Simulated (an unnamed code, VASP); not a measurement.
# Cd47S48: results and run times by method

The system is a supercell of composition Cd47S48. A run at the HSE06 level (95 atoms, 1×1×1 shifted k mesh) took 1.9 min in the unnamed code, on one NVIDIA GB200 GPU and 8 threads of an Arm Neoverse V2.

Cell: 95 atoms, edges of 12.371, 14.284 and 13.421 Å, angles of 90°, 24.96 Å³ per atom. Single points with forces, populations and analysis of states, computed with the unnamed code. Settings: a 1×1×1 shifted k mesh; no spin polarisation; symmetry off. Each one ran with one NVIDIA GB200 GPU and 8 threads of an Arm Neoverse V2.

| Method | Basis | Gap (eV) | Largest force (eV/Å) | Wall time |
| --- | --- | --- | --- | --- |
| r²SCAN | PAW, 500 eV | 0.02 | 0.104 | 8.5 s |
| HSE06 | PAW, 420 eV | – | 0.100 | 1.9 min |

No cost ratio is given, since the runs differ in settings. At one k point in this cell, the results of HSE06 may be off.

The cell is the same as above. Single point with forces and stress, run with VASP 6.6.1. Settings: plane waves to 400 eV with PAW (Cd, S); a 1×1×1 shifted k mesh; no spin polarisation; symmetry off; PBEsol with 4 MPI ranks on an Intel Xeon Platinum 8488C (Sapphire Rapids). Result: pressure −0.5 GPa, largest force 0.073 eV/Å.

The HSE06 run was launched with `dft run in.yaml --threads 8 --pin off --max-ram 118750MiB --runs-dir r --events-out ev --progress --plain --backend cuda --devices 0, --max-vram 170GiB`.

Times are wall-clock times, each measured once on a shared host, where other jobs can slow it. Other jobs may have used the GPU too. The unnamed code was a development build of December 2026, and later builds may differ in speed. Gaps lie between the cell's highest filled and lowest empty level on the k mesh. The results hold for the settings shown, and need not be converged.
